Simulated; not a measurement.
How long does B2GP-PLYP take for CH2BrNSi?

CH2BrNSi has 6 atoms, and is taken here with a charge of +1 and with spin multiplicity 2. A run at the B2GP-PLYP/def2-SVPD level (121 basis functions) finished in 35 s, on 2 threads of an Arm Neoverse V1. Every run below took under a minute.

Neighbour distances include: C–Br 1.88 Å, Si–N 1.80 Å, Si–C 1.78 Å, C–N 1.26 Å. Single points, computed with an electronic-structure code. Each run used 2 threads of an Arm Neoverse V1.

Method     Basis                       Energy (hartree)  Wall time  Notes
B3LYP5     def2-TZVPP (180 functions)  −2982.48181       16 s       restricted open-shell; scalar-relativistic
B2GP-PLYP  def2-SVPD (121 functions)   −2956.02005       35 s       16 frozen orbitals; unrestricted; also forces

No ratio is drawn from the two times, since the runs differ in settings.

The B2GP-PLYP/def2-SVPD run was launched with:
    dft run in.yaml --threads 2 --pin off --events-out ev --progress --plain --max-ram 4352MiB

Each time is the wall time of a single run on a shared host, where other jobs can slow it. The times of the program are those of a development build of December 2026. Unless noted, its times include a search for a lower state from other starts. The results hold for the settings shown, and need not be converged.
